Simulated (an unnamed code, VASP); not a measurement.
# What r²SCAN cost for CaB2C6

The system is a crystal of composition CaB2C6. A relaxation of cell and atoms at the r²SCAN+rVV10 level (9 atoms, 8×8×4 k mesh) took 10 s in the unnamed code, on 4 threads of an AMD EPYC 9R45 (Zen 5).

Starting cell: 9 atoms, space group P4/mmm, edges of 3.127, 3.127 and 8.669 Å, angles of 90°, 9.42 Å³ per atom. Relaxation of cell and atoms, computed with the unnamed code. Settings: plane waves to 500 eV with PAW; an 8×8×4 k mesh; no spin polarisation. r²SCAN+rVV10 took 10 s on 4 threads of an AMD EPYC 9R45 (Zen 5). Result: relaxed volume 9.73 Å³/atom, no gap.

The cell is the same as at the start above. Single point with forces, stress and fields on a grid, computed with VASP 6.6.1. Settings: plane waves to 600 eV with PAW (B, C, Ca_sv); a 6×6×4 k mesh; no spin polarisation; PBEsol. Result: no gap, pressure 0.4 GPa, largest force 0.018 eV/Å.

The r²SCAN+rVV10 run was launched with `dft run input.yaml --threads 4 --pin off --max-ram 4608MiB --backend cpu --events-out ev --progress --plain --runs-dir out`.

Each time is the wall time of a single run on a shared host, where other jobs can slow it. The unnamed code was a development build of December 2026, and later builds may differ in speed. Results belong to these settings; their convergence is not shown here.
